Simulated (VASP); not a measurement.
# Timings for PdAuSn2: LDA, r²SCAN and more

The system is a crystal of composition PdAuSn2. A relaxation of cell and atoms at the r²SCAN level (4 atoms, 6×6×4 k mesh) finished in 23 min in VASP, with 1 MPI rank on an AMD EPYC (Zen 5).

Starting cell: 4 atoms, space group P-3m1, edges of 4.163, 4.163 and 5.698 Å, angles of 90°, 90° and 120°, 21.38 Å³ per atom. Relaxations of cell and atoms, run with VASP 6.6.1. Settings: no spin polarisation.

| Method | Basis | k mesh | Relaxed volume (Å³/atom) | Gap (eV) | Wall time | Hardware |
| --- | --- | --- | --- | --- | --- | --- |
| LDA | PAW (Au, Pd, Sn_d), 500 eV | 10×10×6 | 20.43 | none | 11 min | 1 MPI rank, Intel Xeon (Emerald Rapids) |
| RPBE | PAW (Au, Pd, Sn_d), 500 eV | 10×10×6 | 22.71 | none | 12 min | 1 MPI rank, Intel Xeon (Emerald Rapids) |
| r²SCAN | PAW (Au, Pd, Sn_d), 550 eV | 6×6×4 | 21.41 | none | 23 min | 1 MPI rank, AMD EPYC (Zen 5) |

No ratio to LDA is drawn for r²SCAN, since the runs differ in hardware and settings. The time of r²SCAN includes a first relaxation with PBE, which took 5.2 min.

Each step of the r²SCAN run was launched with `mpirun -np 1 vasp_std > vasp.out`.

Times are wall-clock times, each measured once on a host shared with other jobs, which makes it rough. Results belong to these settings; their convergence is not shown here.
